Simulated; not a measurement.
# Timings for SnSiH4O3: PBE0 and B3LYP

SnSiH4O3 (SMILES O[SiH]1[O][SnH]1[OH]) has 9 atoms, and is taken here as neutral and with spin multiplicity 1. A geometry optimisation at the B3LYP-D4/def2-SVP level (106 basis functions) took 40 s, on 2 threads of an Arm Neoverse V2. Every run below took under a minute.

Neighbour distances at the start include: Sn–Si 2.47 Å, Sn–O 1.94 to 2.05 Å, Si–O 1.69 to 1.70 Å, Sn–H 1.73 Å. Geometry optimisations, computed with an electronic-structure code. Settings: def2-SVP (106 functions); core potential.

| Method | Energy (hartree) | Dipole (D) | Wall time | Hardware |
| --- | --- | --- | --- | --- |
| B3LYP-D4 | −731.76362 | 3.20 | 40 s | 2 threads, Arm Neoverse V2 |
| PBE0 | −731.30339 | 2.85 | 54 s | 2 threads, Arm Neoverse V1 |

No ratio is drawn from the two times, since the runs differ in hardware and settings.

The B3LYP-D4 run was launched with `dft run input.yaml --threads 2 --pin off --max-ram 3072MiB --backend cpu --events-out ev --progress --plain --runs-dir out`.

Each time is the wall time of a single run on a host shared with other jobs, which makes it rough. The program was a development build of December 2026, and later builds may differ in speed. Unless noted, its times include a search for a lower state from other starts. Results belong to these settings; their convergence is not shown here.
